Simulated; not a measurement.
# B11: results and run times by method

B11 has 11 atoms, and is taken here with a charge of −1 and with spin multiplicity 3, which need not be its ground state. A run at the PBE0-D4/def2-TZVP level (341 basis functions) finished in 28 s, on 4 threads of an Arm Neoverse V1. Every run below took under a minute.

Neighbour distances: B–B 1.59 to 1.97 Å. Single points, computed with an electronic-structure code. Settings: def2-TZVP (341 functions); unrestricted; no search from other starts. Each one ran with 4 threads of an Arm Neoverse V1.

| Method | Energy (hartree) | Wall time | Notes |
| --- | --- | --- | --- |
| LDA | −270.21711 | 8.5 s | started from an earlier run |
| PBE-D4 | −272.79988 | 15 s | started from an earlier run |
| PBE0-D4 | −272.82852 | 28 s |  |

No ratio to PBE-D4 is drawn for PBE0-D4, since the runs differ in settings. The highest filled level lies above zero in at least one run, where the extra charge is then held only by the finite basis.

The PBE0-D4 run was launched with `dft run in.yaml --threads 4 --pin off --events-out ev --progress --plain --max-ram 6963MiB`.

Each time is the wall time of a single run on a shared host, where other jobs can slow it. The times of the program are those of a development build of December 2026. Results belong to these settings; their convergence is not shown here.
